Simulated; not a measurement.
# Timings for C6H7FO2: HF and r²SCAN

C6H7FO2 (SMILES C=C(C)C1(F)CC(=O)O1) has 16 atoms, and is taken here as neutral and with spin multiplicity 1. A run at the r²SCAN-D4/def2-SVP level (161 basis functions) finished in 3.9 s, on 4 threads of an Arm Neoverse N1. Every run below took under ten seconds.

Neighbour distances: C–F 1.36 Å, C–O 1.18 to 1.43 Å, C–C 1.32 to 1.54 Å, C–H 1.08 to 1.09 Å. Single points, run with an electronic-structure code. Each one ran with 4 threads of an Arm Neoverse N1.

| Method | Basis | Energy (hartree) | Wall time | Notes |
| --- | --- | --- | --- | --- |
| r²SCAN-D4 | def2-SVP (161 functions) | −482.50374 | 3.9 s | no search from other starts |
| HF | STO-3G (52 functions) | −474.18859 | 0.40 s |  |

No cost ratio is given, since the runs differ in settings.

The r²SCAN-D4/def2-SVP run was launched with `dft run input.yaml --threads 4 --pin off --max-ram 7830MiB --events-out events.jsonl --progress --plain --runs-dir runs`.

Times are wall-clock times, each measured once on a shared host, where other jobs can slow it. The times of the program are those of a development build of December 2026. Unless noted, its times include a search for a lower state from other starts. The results hold for the settings shown, and need not be converged.
